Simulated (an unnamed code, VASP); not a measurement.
# How long does HSE06 take for HfGeSe?

The system is a crystal of composition HfGeSe. A run at the HSE06 level (6 atoms, 3×3×2 k mesh) took 15 min in VASP, with 1 MPI rank on an Intel Xeon Platinum 8488C (Sapphire Rapids).

Cell: 6 atoms, space group P4/nmm, edges of 3.724, 3.724 and 8.272 Å, angles of 90°, 19.12 Å³ per atom. Single points with forces, stress, bands on a path, DOS, Bader charges, populations and fields on a grid, run with the unnamed code. Settings: a 10×10×6 k mesh; no spin polarisation. Hardware for each run: 1 thread of an Intel Xeon Platinum 8488C (Sapphire Rapids).

| Method | Basis | Gap (eV) | Pressure (GPa) | Largest force (eV/Å) |
| --- | --- | --- | --- | --- |
| LDA | PAW, 420 eV | none | −7.6 | 0.057 |
| PBE | PAW, 420 eV | none | 0.0 | 0.001 |
| r²SCAN | PAW, 500 eV | none | −1.8 | 0.114 |

No ratio to PBE is drawn for r²SCAN, since the runs differ in settings.

Another cell: 6 atoms, space group P4/nmm, edges of 3.714, 3.714 and 8.168 Å, angles of 90°, 18.78 Å³ per atom. Single point with forces and stress, computed with VASP 6.6.1. Settings: plane waves to 410 eV with PAW (Ge_d, Hf_pv, Se); a 3×3×2 k mesh; no spin polarisation. HSE06 took 15 min with 1 MPI rank on an Intel Xeon Platinum 8488C (Sapphire Rapids). Result: no gap, pressure −0.8 GPa, largest force 1.607 eV/Å.

The forces show that the atoms are well away from equilibrium. The time of HSE06 includes a first step with PBE, which took 16 s.

Each step of the HSE06 run was launched with `mpirun -np 1 vasp_std > vasp.out`.

Times are wall-clock times, each measured once on a host shared with other jobs, which makes it rough. The unnamed code was a development build of December 2026. The 3×3×2 mesh is coarse, and a denser one would cost more. The results hold for the settings shown, and need not be converged.
